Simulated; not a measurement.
# C5H8FNS: results and run times by method

C5H8FNS (SMILES C=C(F)C(=S)N(C)C) has 16 atoms, and is taken here as neutral and with spin multiplicity 1. A run at the r²SCAN-D4/def2-SVP level (156 basis functions) finished in 2.3 s, on 4 threads of an Arm Neoverse V1. Every run below took under ten seconds.

Neighbour distances include: C–S 1.66 Å, C–F 1.36 Å, C–N 1.34 to 1.44 Å, C–C 1.32 to 1.47 Å. Single points, run with an electronic-structure code. Hardware for each run: 4 threads of an Arm Neoverse V1.
- r²SCAN-D4 (def2-SVP, 156 functions; no search from other starts): 2.3 s; energy −747.49846 hartree
- HF (STO-3G, 52 functions): 0.24 s; energy −736.55046 hartree

No ratio is drawn from the two times, since the runs differ in settings.

The r²SCAN-D4/def2-SVP run was launched with `dft run input.yaml --threads 4 --pin off --max-ram 7830MiB --events-out events.jsonl --progress --plain --runs-dir runs`.

Each time is the wall time of a single run on a shared host, where other jobs can slow it. The times of the program are those of a development build of December 2026. Unless noted, its times include a search for a lower state from other starts. The results hold for the settings shown, and need not be converged.
